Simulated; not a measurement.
# The cost of calculations on YbI3

The system is a crystal of composition YbI3. A run at the r²SCAN level (4 atoms, 6×6×6 k mesh) needed 45 s, on 1 thread of an AMD EPYC 9R45 (Zen 5).

Cell: 4 atoms, space group Pm-3m, edges of 6.072 Å, angles of 90°, 55.98 Å³ per atom. Single points with forces, stress and populations, computed with an electronic-structure code. Settings: a 6×6×6 k mesh; spin-polarised. Hardware for each run: 1 thread of an AMD EPYC 9R45 (Zen 5).
- PBE (plane waves to 420 eV with PAW; also bands on a path, DOS and Bader charges): 63 s; no gap, pressure 0.0 GPa, net moment 0.91 μB
- r²SCAN (plane waves to 500 eV with PAW): 45 s; no gap, pressure −0.4 GPa, net moment 0.96 μB

No cost ratio is given, since the runs differ in settings.

The r²SCAN run was launched with `dft run input.yaml --threads 1 --pin off --max-ram 2560MiB --backend cpu --events-out ev --progress --plain --runs-dir out`.

Each time is the wall time of a single run on a shared host, where other jobs can slow it. The program was a development build of December 2026, and later builds may differ in speed. With spin, its times can include a search for a lower state. Some runs may not have reached the lowest state. Results belong to these settings; their convergence is not shown here.
